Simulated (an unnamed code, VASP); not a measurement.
# Timings for Si12Cl2: PBEsol, HSE06 and more

The system is a slab of composition Si12Cl2. A run at the HSE06 level (14 atoms, 4×4×1 k mesh) took 99 s in the unnamed code, on 7 threads of an Arm Neoverse V2.

Cell: 14 atoms, edges of 3.842, 3.842 and 31.967 Å, angles of 90°, 90° and 120°. Single points with forces, populations and analysis of states, run with the unnamed code. Settings: a 4×4×1 k mesh; no spin polarisation. Each run used 7 threads of an Arm Neoverse V2.

| Method | Basis | Gap (eV) | Largest force (eV/Å) | Wall time |
| --- | --- | --- | --- | --- |
| r²SCAN | PAW, 500 eV | 0.97 | 0.039 | 8.1 s |
| HSE06 | PAW, 420 eV | 1.40 | 0.114 | 99 s |

No ratio is drawn from the two times, since the runs differ in settings.

The cell is the same as above. Single points with forces and stress, run with VASP 6.6.1. Settings: no spin polarisation. Each run used 1 MPI rank on an AMD EPYC (Zen 5).

| Method | Basis | k mesh | Gap (eV) | Largest force (eV/Å) | Notes |
| --- | --- | --- | --- | --- | --- |
| PBEsol | PAW (Cl, Si), 400 eV | 6×6×1 | 0.65 | 0.030 | also fields on a grid |
| r²SCAN | PAW (Cl, Si), 440 eV | 4×4×1 | 0.99 | 0.093 |  |

r²SCAN includes a first step with PBE.

Each step of the r²SCAN (VASP) run was launched with `mpirun -np 1 vasp_std > vasp.out`.

Times are wall-clock times, each measured once on a host shared with other jobs, which makes it rough. The times of the unnamed code are those of a development build of December 2026. Gaps lie between the cell's highest filled and lowest empty level on the k mesh. Results belong to these settings; their convergence is not shown here.
